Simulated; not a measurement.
# C2H5MgSi: results and run times by method

C2H5MgSi has 9 atoms, and is taken here with a charge of +1 and with spin multiplicity 1. A run at the r²SCAN-D4/def2-SVP level (89 basis functions) took 1.7 s, on 2 threads of an Arm Neoverse V2.

Neighbour distances include: Mg–Si 2.54 Å, Si–C 1.91 to 2.01 Å, Mg–C 2.53 Å, C–C 1.51 Å. Single points, run with an electronic-structure code. Each one ran with 2 threads of an Arm Neoverse V2.

| Method | Basis | Energy (hartree) | Wall time | Notes |
| --- | --- | --- | --- | --- |
| r²SCAN-D4 | def2-SVP (89 functions) | −568.12740 | 1.7 s | no search from other starts |
| HF | STO-3G (33 functions) | −560.23389 | 0.10 s |  |

No cost ratio is given, since the runs differ in settings.

The r²SCAN-D4/def2-SVP run was launched with `dft run input.yaml --threads 2 --pin off --max-ram 4350MiB --events-out events.jsonl --progress --plain --runs-dir runs`.

Times are wall-clock times, each measured once on a shared host, where other jobs can slow it. The program was a development build of December 2026, and later builds may differ in speed. Unless noted, its times include a search for a lower state from other starts. Results belong to these settings; their convergence is not shown here.
